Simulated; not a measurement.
# How long does HSE06 take for Li2MgCdP2?

The system is a crystal of composition Li2MgCdP2. A run at the HSE06 level (6 atoms, 4×4×4 k mesh) took 55 s, on 4 threads of an Arm Neoverse V1.

Cell: 6 atoms, space group P-4m2, edges of 4.273, 4.273 and 6.031 Å, angles of 90°, 18.35 Å³ per atom. Single points with forces, stress and bands on a path, run with an electronic-structure code. Settings: no spin polarisation.

| Method | Basis | k mesh | Gap (eV) | Pressure (GPa) | Largest force (eV/Å) | Wall time | Hardware | Notes |
| --- | --- | --- | --- | --- | --- | --- | --- | --- |
| PBE | PAW, 420 eV | 6×6×4 | 1.47 | 0.8 | 0.029 | 3.3 s | 4 threads, Arm Neoverse V1 |  |
| r²SCAN | PAW, 500 eV | 6×6×4 | 1.80 | 0.0 | 0.000 | 6.5 s | 4 threads, Arm Neoverse V1 |  |
| HSE06 | PAW, 420 eV | 4×4×4 | 2.06 | −0.2 | 0.014 | 55 s | 4 threads, Arm Neoverse V1 | also fields on a grid |
| PBE0 | PAW, 420 eV | 4×4×4 | 2.71 | −0.3 | 0.007 | 56 s | 4 threads, Arm Neoverse V2 |  |

No ratio to PBE is drawn for r²SCAN, HSE06 or PBE0, since the runs differ in hardware or settings.

Starting cell: 6 atoms, space group P-4m2, edges of 4.293, 4.293 and 6.057 Å, angles of 90°, 18.60 Å³ per atom. Relaxations of cell and atoms, computed with an electronic-structure code. Settings: no spin polarisation.

| Method | Basis | k mesh | Relaxed volume (Å³/atom) | Gap (eV) | Wall time | Hardware | Notes |
| --- | --- | --- | --- | --- | --- | --- | --- |
| PBE-D3(BJ) | PAW, 420 eV | 6×6×6 | 17.64 | 1.43 | 2.3 min | 1 thread, AMD EPYC (Zen 3) |  |
| r²SCAN | PAW, 500 eV | 6×6×4 | 18.35 | 1.80 | 22 s | 4 threads, Arm Neoverse V2 | also fields on a grid |

No ratio is drawn from the two times, since the runs differ in hardware and settings.

The HSE06 run was launched with `dft run input.yaml --threads 4 --pin off --max-ram 4608MiB --backend cpu --events-out ev --progress --plain --runs-dir out`.

Each time is the wall time of a single run on a host shared with other jobs, which makes it rough. The times of the program are those of a development build of December 2026. Gaps are read on the k mesh, which can miss the band edges. The results hold for the settings shown, and need not be converged.
